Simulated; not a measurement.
# The cost of calculations on C11H22Se

C11H22Se has 34 atoms, and is taken here with a charge of +1 and with spin multiplicity 2. A run at the PBE0-D4/def2-SVP level (296 basis functions) took 24 s, on 4 threads of an Arm Neoverse V1. Every run below took under a minute.

Neighbour distances: C–Se 1.98 Å, C–C 1.34 to 1.54 Å, Se–H 1.49 Å, C–H 1.10 to 1.11 Å. Single points, computed with an electronic-structure code. Settings: def2-SVP (296 functions); unrestricted; no search from other starts. Hardware for each run: 4 threads of an Arm Neoverse V1.
- PBE-D4 (started from an earlier run): 14 s; energy −2832.12006 hartree
- HF (started from an earlier run): 25 s; energy −2828.29209 hartree
- PBE0-D4: 24 s; energy −2832.26244 hartree

No ratio to PBE-D4 is drawn for PBE0-D4, since the runs differ in settings.

The PBE0-D4 run was launched with `dft run in.yaml --threads 4 --pin off --events-out ev --progress --plain --max-ram 6963MiB`.

Times are wall-clock times, each measured once on a host shared with other jobs, which makes it rough. The program was a development build of December 2026, and later builds may differ in speed. Results belong to these settings; their convergence is not shown here.
